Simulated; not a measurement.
# C3H2BrFN2 at 3 levels of theory: results, times and hardware

C3H2BrFN2 (SMILES Fc1cc(Br)n[nH]1) has 9 atoms, and is taken here as neutral and with spin multiplicity 1. A run at the CCSD(T)/def2-SVP level (126 basis functions) finished in 68 s, on 2 threads of an Intel Xeon at 2.5 GHz (Skylake/Cascade Lake). Every run below took under five minutes.

Neighbour distances include: C–Br 1.87 Å, C–F 1.32 Å, N–N 1.35 Å, C–N 1.32 to 1.35 Å. Single points, computed with an electronic-structure code. Each one ran with 2 threads of an Intel Xeon at 2.5 GHz (Skylake/Cascade Lake).

| Method | Basis | Energy (hartree) | Correlation energy (hartree) | Wall time | Notes |
| --- | --- | --- | --- | --- | --- |
| MP2 | def2-TZVPP (262 functions) | −2896.98823 | −1.39077 | 31 s | 15 frozen orbitals |
| CCSD(T) | def2-SVP (126 functions) | −2896.08178 | −1.18123 | 68 s | 15 frozen orbitals |

No ratio is drawn from the two times, since the runs differ in settings.

Another geometry was used too. Neighbour distances include: C–Br 1.86 Å, C–F 1.32 Å, N–N 1.33 Å, C–N 1.32 to 1.35 Å. Single point, run with an electronic-structure code. Settings: def2-SVP (126 functions); no search from other starts. r²SCAN-D4 took 5.7 s on 2 threads of an Intel Xeon at 2.5 GHz (Skylake/Cascade Lake). Result: energy −2898.26200 hartree, HOMO–LUMO gap 5.73 eV.

The CCSD(T)/def2-SVP run was launched with `dft run input.yaml --threads 2 --pin off --max-ram 5220MiB --events-out events.jsonl --progress --plain --runs-dir runs`.

Times are wall-clock times, each measured once on a shared host, where other jobs can slow it. The program was a development build of December 2026, and later builds may differ in speed. Unless noted, its times include a search for a lower state from other starts. The results hold for the settings shown, and need not be converged.
